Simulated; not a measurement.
# How long does CCSD(T) take for Nb2O5?

Nb2O5 has 7 atoms, and is taken here as neutral and with spin multiplicity 1. A run at the CCSD(T)/def2-SVP level (132 basis functions) needed 45 s, on 4 threads of an Arm Neoverse V2, building on an earlier run. Every run below took under a minute.

Neighbour distances: Nb–Nb 2.58 Å, Nb–O 1.70 to 1.97 Å, O–O 1.44 Å. Single points, computed with an electronic-structure code. Settings: no search from other starts. Hardware for each run: 4 threads of an Arm Neoverse V2.

| Method | Basis | Energy (hartree) | Correlation energy (hartree) | HOMO–LUMO gap (eV) | Dipole (D) | Wall time | Notes |
| --- | --- | --- | --- | --- | --- | --- | --- |
| PBE-D4 | def2-TZVP (235 functions) | −490.13489 | – | 1.78 | – | 2.4 s | core potential; started from an earlier run |
| r²SCAN-D4 | def2-TZVP (235 functions) | −490.32403 | – | 2.11 | – | 5.5 s | core potential; started from an earlier run |
| HF | STO-3G (79 functions) | −7801.50658 | – | 8.66 | – | 0.70 s |  |
| PBE0-D4 | def2-TZVP (235 functions) | −489.99326 | – | 3.41 | – | 4.5 s | core potential; started from an earlier run |
| ωB97M-V | def2-TZVP (235 functions) | −490.12485 | – | 6.89 | 6.46 | 16 s | core potential; started from an earlier run; also forces |
| B2PLYP | def2-TZVP (235 functions) | −489.99995 | – | – | – | 7.0 s | 5 frozen orbitals; core potential; started from an earlier run |
| MP2 | def2-TZVP (235 functions) | −489.32002 | −2.04421 | – | – | 4.7 s | 5 frozen orbitals; core potential; started from an earlier run |
| RPA@PBE | def2-TZVP (235 functions) | −490.00085 | −2.87681 | – | – | 7.0 s | 5 frozen orbitals; core potential; started from an earlier run |
| CCSD(T) | def2-SVP (132 functions) | −488.41419 | −1.64753 | – | – | 45 s | 5 frozen orbitals; core potential; started from an earlier run |

No ratio to PBE-D4/def2-TZVP is drawn for the higher levels, because of different settings or a start from an earlier run.

The CCSD(T)/def2-SVP run was launched with `dft run in.yaml --threads 4 --pin off --events-out ev --progress --plain --max-ram 4787MiB`.

Times are wall-clock times, each measured once on a host shared with other jobs, which makes it rough. The times of the program are those of a development build of December 2026. Results belong to these settings; their convergence is not shown here.
